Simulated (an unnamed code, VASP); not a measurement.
What PBE and r²SCAN cost for SO4

The system is a crystal of composition SO4. A run at the r²SCAN level (5 atoms, 4×4×4 k mesh) took 2.8 min in VASP, with 1 MPI rank on an AMD EPYC 7R13 (Zen 3).

Cell: 5 atoms, space group F-43m, edges of 4.999 Å, angles of 60°, 17.67 Å³ per atom. Single points with forces and stress, run with VASP 6.6.1. Settings: a 4×4×4 k mesh.

Method      Basis               Gap (eV)  Pressure (GPa)  Largest force (eV/Å)  Net moment (μB)  Wall time  Hardware                                         Notes
PBE-D3(BJ)  PAW (O, S), 600 eV  none      3.5             0.575                 –                9.3 s      1 MPI rank, Intel Xeon 6975P-C (Granite Rapids)  no spin polarisation; also fields on a grid
r²SCAN      PAW (O, S), 660 eV  none      1.4             0.407                 2.00             2.8 min    1 MPI rank, AMD EPYC 7R13 (Zen 3)                spin-polarised; also populations

No cost ratio is given, since the runs differ in hardware and settings. The time of r²SCAN includes a first step with PBE, which took 41 s.

The starting cell is the same as above. Relaxation of cell and atoms, computed with the unnamed code. Further output: populations. Settings: plane waves to 500 eV with PAW; a 10×10×10 k mesh; spin-polarised; r²SCAN. Result: relaxed volume 23.15 Å³/atom, no gap, net moment 2.00 μB.

Each step of the r²SCAN (VASP) run was launched with:
    mpirun -np 1 vasp_std > vasp.out

Times are wall-clock times, each measured once on a shared host, where other jobs can slow it. Some runs may not have reached the lowest state. The results hold for the settings shown, and need not be converged.
